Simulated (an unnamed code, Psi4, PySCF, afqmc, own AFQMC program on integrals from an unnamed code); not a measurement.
# SiH2O2 at 19 levels of theory: results, times and hardware

SiH2O2 has 5 atoms, and is taken here with a charge of +1 and with spin multiplicity 2.

Neighbour distances: Si–O 1.64 to 1.66 Å, O–H 0.96 Å. Single points, run with the unnamed code. Settings: unrestricted. Each run used 1 thread of an Arm Neoverse V2.

| Method | Basis | Energy (hartree) | Correlation energy (hartree) | Wall time | Notes |
| --- | --- | --- | --- | --- | --- |
| BLYP | aug-cc-pVDZ (91 functions) | −440.85799 | – | 9.9 s |  |
| PBE | aug-cc-pVDZ (91 functions) | −440.57100 | – | 8.7 s |  |
| r²SCAN | aug-cc-pVDZ (91 functions) | −440.77598 | – | 17 s |  |
| HF | aug-cc-pVDZ (91 functions) | −439.58739 | – | 3.3 s |  |
| HSE06 | aug-cc-pVDZ (91 functions) | −440.57791 | – | 10 s |  |
| PBE0 | aug-cc-pVDZ (91 functions) | −440.59031 | – | 9.0 s |  |
| ωB97M-V | aug-cc-pVDZ (91 functions) | −440.81412 | – | 68 s |  |
| B2PLYP | aug-cc-pVDZ (91 functions) | −440.63542 | – | 14 s | 7 frozen orbitals |
| MP2 | aug-cc-pVDZ (91 functions) | −440.05486 | −0.46748 | 3.3 s | 7 frozen orbitals |
| RPA@PBE | aug-cc-pVDZ (91 functions) | −440.27291 | −0.72548 | 14 s | 7 frozen orbitals |
| CCSD(T) | aug-cc-pVDZ (91 functions) | −440.08161 | −0.49422 | 43 s | 7 frozen orbitals |
| CCSDT | STO-3G (21 functions) | −434.39535 | −0.15770 | 1.5 s | 7 frozen orbitals |
| CCSDT(Q) | STO-3G (21 functions) | −434.39565 | −0.15800 | 1.9 s | 7 frozen orbitals |
| CCSDTQ | STO-3G (21 functions) | −434.39533 | −0.15768 | 85 s | 7 frozen orbitals |
| full CI | STO-3G (21 functions) | −434.39522 | – | 89 s | 7 frozen orbitals |

No ratio to PBE/aug-cc-pVDZ is drawn for the higher levels, because of different settings or searches for a lower state. MP2/aug-cc-pVDZ gives 95 % of the correlation energy of CCSD(T)/aug-cc-pVDZ.

The geometry is the same as above. Single points, computed with Psi4 1.11. Settings: aug-cc-pVDZ (91 functions); unrestricted.

| Method | Energy (hartree) | Correlation energy (hartree) | Hardware | Notes |
| --- | --- | --- | --- | --- |
| revPBE | −440.76969 | – | 1 thread, Intel Xeon 6975P-C (Granite Rapids) | also forces |
| r²SCAN | −440.77596 | – | 1 thread, Intel Xeon 6975P-C (Granite Rapids) | also forces |
| HF | −439.58739 | – | 1 thread, AMD EPYC 7R43 (Zen 3) |  |
| PBE0 | −440.59031 | – | 1 thread, Intel Xeon 6975P-C (Granite Rapids) | also forces |
| B2PLYP | −440.63544 | – | 1 thread, AMD EPYC 7R43 (Zen 3) | 7 frozen orbitals; density fitting for correlation |
| MP2 | −440.05486 | −0.46748 | 1 thread, AMD EPYC 7R43 (Zen 3) | 7 frozen orbitals |
| MP3 | −440.05592 | −0.46853 | 1 thread, AMD EPYC 7R43 (Zen 3) | 7 frozen orbitals |
| CCSD(T) | −440.08161 | −0.49422 | 1 thread, Intel Xeon 6975P-C (Granite Rapids) | 7 frozen orbitals |

MP2 gives 95 % of the correlation energy of CCSD(T).

Another geometry was used too. Neighbour distances: Si–O 1.66 to 1.68 Å, O–H 0.96 to 0.97 Å. The geometry need not be a minimum. Single point, computed with afqmc (an in-house AFQMC program). Settings: def2-TZVP (111 functions); unrestricted; 17 correlated electrons; integrals made beforehand. AFQMC/CISD (phaseless, with the CISD trial state; statistical error 0.31 millihartree) result: energy −440.22788 hartree.

Neighbour distances: Si–O 1.64 to 1.66 Å, O–H 0.96 Å. Single points, run with PySCF 2.14.0. Settings: aug-cc-pVDZ (91 functions); unrestricted. Each run used 1 thread of an Arm Neoverse V2.

| Method | Energy (hartree) | Correlation energy (hartree) | Notes |
| --- | --- | --- | --- |
| PBE | −440.57100 | – |  |
| r²SCAN | −440.77598 | – |  |
| B3LYP | −440.88968 | – |  |
| CCSD(T) | −440.08161 | −0.49422 | 7 frozen orbitals |

The AFQMC/CISD/def2-TZVP run was launched with `afqmc ham --method phaseless --trial cisd --walkers 1400 --populations 20 --least-time 60 --time-step 0.005 --steps-per-block 50 --equilibration-blocks 28 --max-blocks 4000 --target-error 0.00024 --factor-cut 1e-05 --start spin_pure --seed 9926 --release-times 0.24,0.51,0.99,1.5 --release-step 0.03 --release-every 4 --taylor-order 6`.

Each time is the wall time of a single run on a host shared with other jobs, which makes it rough. The unnamed code was a development build of December 2026, and later builds may differ in speed. Unless noted, its times include a search for a lower state from other starts. Results belong to these settings; their convergence is not shown here.
